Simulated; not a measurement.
How long does r²SCAN take for Pt3Ga?

The system is a crystal of composition Pt3Ga. A relaxation of cell and atoms at the r²SCAN level (8 atoms, 4×4×4 k mesh) took 87 s, on 1 thread of a virtual AMD Turin (Zen 5).

Starting cell: 8 atoms, space group P4/mbm, edges of 5.586, 5.586 and 3.938 Å, angles of 90°, 15.36 Å³ per atom. Relaxations of cell and atoms, run with an electronic-structure code. Settings: no spin polarisation.

Method  Basis        k mesh  Relaxed volume (Å³/atom)  Gap (eV)  Wall time  Hardware
PBE     PAW, 420 eV  8×8×10  15.32                     none      13 min     1 thread, Intel Xeon at 2.5 GHz (Skylake/Cascade Lake)
r²SCAN  PAW, 500 eV  4×4×4   14.93                     none      87 s       1 thread, virtual AMD Turin (Zen 5)

No ratio is drawn from the two times, since the runs differ in hardware and settings.

The r²SCAN run was launched with:
    dft run input.yaml --threads 1 --pin off --max-ram 3072MiB --backend cpu --events-out ev --progress --plain --runs-dir out

Each time is the wall time of a single run on a host shared with other jobs, which makes it rough. The times of the program are those of a development build of December 2026. The results hold for the settings shown, and need not be converged.
